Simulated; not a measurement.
What r²SCAN and PBE0 cost for CH6OSiTe

CH6OSiTe (SMILES C[SiH](O)[TeH]) has 10 atoms, and is taken here as neutral and with spin multiplicity 3, which need not be its ground state. A run at the PBE0/def2-TZVPD level (233 basis functions) took 36 s, on 2 threads of an Intel Xeon at 2.5 GHz (Skylake/Cascade Lake). Every run below took under a minute.

Neighbour distances include: Si–Te 2.54 Å, Si–O 1.68 Å, Si–C 1.87 Å, Te–H 1.68 Å. Single point, computed with an electronic-structure code. Settings: def2-TZVPD (233 functions); unrestricted; core potential. PBE0 took 36 s on 2 threads of an Intel Xeon at 2.5 GHz (Skylake/Cascade Lake). Result: energy −674.21128 hartree.

Another geometry was used too. Neighbour distances include: Si–Te 2.50 Å, Si–O 1.63 Å, Si–C 1.90 Å, Te–H 1.65 Å. Single point, computed with an electronic-structure code. Settings: def2-SVP (102 functions); unrestricted; no search from other starts; core potential. r²SCAN-D4 took 5.7 s on 2 threads of an Intel Xeon at 2.5 GHz (Skylake/Cascade Lake). Result: energy −674.19809 hartree.

The PBE0/def2-TZVPD run was launched with:
    dft run input.yaml --threads 2 --pin off --max-ram 4350MiB --events-out events.jsonl --progress --plain --runs-dir runs

Each time is the wall time of a single run on a shared host, where other jobs can slow it. The times of the program are those of a development build of December 2026. Unless noted, its times include a search for a lower state from other starts. Results belong to these settings; their convergence is not shown here.
